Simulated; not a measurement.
# CHLiOSi: results and run times by method

CHLiOSi (SMILES O=[C]1[Li-][SiH+]1) has 5 atoms, and is taken here as neutral and with spin multiplicity 1. A run at the r²SCAN-D4/def2-SVP level (60 basis functions) needed 3.6 s, on 1 thread of an Intel Xeon at 2.5 GHz (Skylake/Cascade Lake). Every run below took under ten seconds.

Neighbour distances include: Si–C 1.77 Å, Li–Si 2.46 Å, C–O 1.21 Å, Li–C 2.21 Å. Single points, run with an electronic-structure code. Each run used 1 thread of an Intel Xeon at 2.5 GHz (Skylake/Cascade Lake).

| Method | Basis | Energy (hartree) | Wall time | Notes |
| --- | --- | --- | --- | --- |
| r²SCAN-D4 | def2-SVP (60 functions) | −410.62392 | 3.6 s | no search from other starts |
| HF | STO-3G (25 functions) | −404.67730 | 0.93 s |  |

No cost ratio is given, since the runs differ in settings.

The r²SCAN-D4/def2-SVP run was launched with `dft run input.yaml --threads 1 --pin off --max-ram 2610MiB --events-out events.jsonl --progress --plain --runs-dir runs`.

Each time is the wall time of a single run on a shared host, where other jobs can slow it. The program was a development build of December 2026, and later builds may differ in speed. Unless noted, its times include a search for a lower state from other starts. The results hold for the settings shown, and need not be converged.
